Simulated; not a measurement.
# The cost of calculations on C4H6FNSi

C4H6FNSi (SMILES Fc1cc[nH]c1[SiH3]) has 13 atoms, and is taken here as neutral and with spin multiplicity 1. A run at the CCSD(T)/def2-SVP level (132 basis functions) took 34 s, on 2 threads of an Arm Neoverse V1. Every run below took under a minute.

Neighbour distances include: Si–C 1.86 Å, C–F 1.34 Å, C–N 1.37 to 1.39 Å, C–C 1.40 to 1.42 Å. Single points, computed with an electronic-structure code. Each run used 2 threads of an Arm Neoverse V1.

| Method | Basis | Energy (hartree) | Correlation energy (hartree) | Wall time | Notes |
| --- | --- | --- | --- | --- | --- |
| MP2 | def2-TZVPP (312 functions) | −599.09726 | −1.21056 | 14 s | 11 frozen orbitals |
| CCSD(T) | def2-SVP (132 functions) | −598.48407 | −1.05408 | 34 s | 11 frozen orbitals |

No ratio is drawn from the two times, since the runs differ in settings.

Another geometry was used too. Neighbour distances include: Si–C 1.87 Å, C–F 1.35 Å, C–N 1.35 to 1.37 Å, C–C 1.37 to 1.40 Å. Single point, computed with an electronic-structure code. Settings: def2-SVP (132 functions); no search from other starts. r²SCAN-D4 took 2.9 s on 2 threads of an Arm Neoverse V1. Result: energy −599.59084 hartree, HOMO–LUMO gap 5.15 eV.

The CCSD(T)/def2-SVP run was launched with `dft run input.yaml --threads 2 --pin off --max-ram 5220MiB --events-out events.jsonl --progress --plain --runs-dir runs`.

Times are wall-clock times, each measured once on a shared host, where other jobs can slow it. The times of the program are those of a development build of December 2026. Unless noted, its times include a search for a lower state from other starts. The results hold for the settings shown, and need not be converged.
